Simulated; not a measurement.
# C3H4Al at 2 levels of theory: results, times and hardware

C3H4Al (SMILES C#[C][AlH][CH2-]) has 8 atoms, and is taken here with a charge of −1 and with spin multiplicity 1. A run at the r²SCAN-D4/def2-SVPD level (116 basis functions) finished in 3.3 s, on 2 threads of an Intel Xeon at 2.5 GHz (Skylake/Cascade Lake). Every run below took under ten seconds.

Neighbour distances: Al–C 1.90 to 2.03 Å, C–C 1.21 Å, Al–H 1.63 Å, C–H 1.06 to 1.12 Å. Single points, run with an electronic-structure code. Hardware for each run: 2 threads of an Intel Xeon at 2.5 GHz (Skylake/Cascade Lake).

| Method | Basis | Energy (hartree) | HOMO–LUMO gap (eV) | Wall time | Notes |
| --- | --- | --- | --- | --- | --- |
| r²SCAN-D4 | def2-SVPD (116 functions) | −358.78992 | 1.80 | 3.3 s | no search from other starts |
| HF | STO-3G (28 functions) | −353.20549 | – | 0.41 s |  |

No cost ratio is given, since the runs differ in settings. The highest filled level lies above zero in at least one run, where the extra charge is then held only by the finite basis.

The r²SCAN-D4/def2-SVPD run was launched with `dft run input.yaml --threads 2 --pin off --max-ram 4350MiB --events-out events.jsonl --progress --plain --runs-dir runs`.

Times are wall-clock times, each measured once on a host shared with other jobs, which makes it rough. The times of the program are those of a development build of December 2026. Unless noted, its times include a search for a lower state from other starts. The results hold for the settings shown, and need not be converged.
